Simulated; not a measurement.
# How long does r²SCAN take for N2H4O?

N2H4O has 7 atoms, and is taken here as neutral and with spin multiplicity 1. A run at the r²SCAN-D4/def2-SVP level (62 basis functions) finished in 1.1 s, on 1 thread of an Arm Neoverse V2. Every run below took under ten seconds.

Neighbour distances: N–O 1.30 Å, O–H 0.99 Å, N–H 1.02 Å. No bond of normal length joins NH2 and NH2O, which come within 1.83 Å. Single points, computed with an electronic-structure code. Each one ran with 1 thread of an Arm Neoverse V2.
- r²SCAN-D4 (def2-SVP, 62 functions; no search from other starts): 1.1 s; energy −186.66856 hartree
- HF (STO-3G, 19 functions): 0.08 s; energy −183.33790 hartree

No ratio is drawn from the two times, since the runs differ in settings.

The r²SCAN-D4/def2-SVP run was launched with `dft run input.yaml --threads 1 --pin off --max-ram 2610MiB --events-out events.jsonl --progress --plain --runs-dir runs`.

Times are wall-clock times, each measured once on a shared host, where other jobs can slow it. The times of the program are those of a development build of December 2026. Unless noted, its times include a search for a lower state from other starts. The results hold for the settings shown, and need not be converged.
